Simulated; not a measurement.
# The cost of calculations on SnGeNH

SnGeNH has 4 atoms, and is taken here as neutral and with spin multiplicity 1. A run at the r²SCAN-D4/def2-SVP level (77 basis functions) needed 2.4 s, on 1 thread of an Arm Neoverse V1. Every run below took under ten seconds.

Neighbour distances: Sn–N 1.85 Å, Ge–N 1.82 Å, Ge–H 1.66 Å. Single points, computed with an electronic-structure code. Each run used 1 thread of an Arm Neoverse V1.
- r²SCAN-D4 (def2-SVP, 77 functions; no search from other starts; core potential): 2.4 s; energy −2346.35595 hartree
- HF (STO-3G, 51 functions): 0.97 s; energy −8069.27925 hartree

No ratio is drawn from the two times, since the runs differ in settings.

The r²SCAN-D4/def2-SVP run was launched with `dft run input.yaml --threads 1 --pin off --max-ram 2610MiB --events-out events.jsonl --progress --plain --runs-dir runs`.

Each time is the wall time of a single run on a host shared with other jobs, which makes it rough. The program was a development build of December 2026, and later builds may differ in speed. Unless noted, its times include a search for a lower state from other starts. Results belong to these settings; their convergence is not shown here.
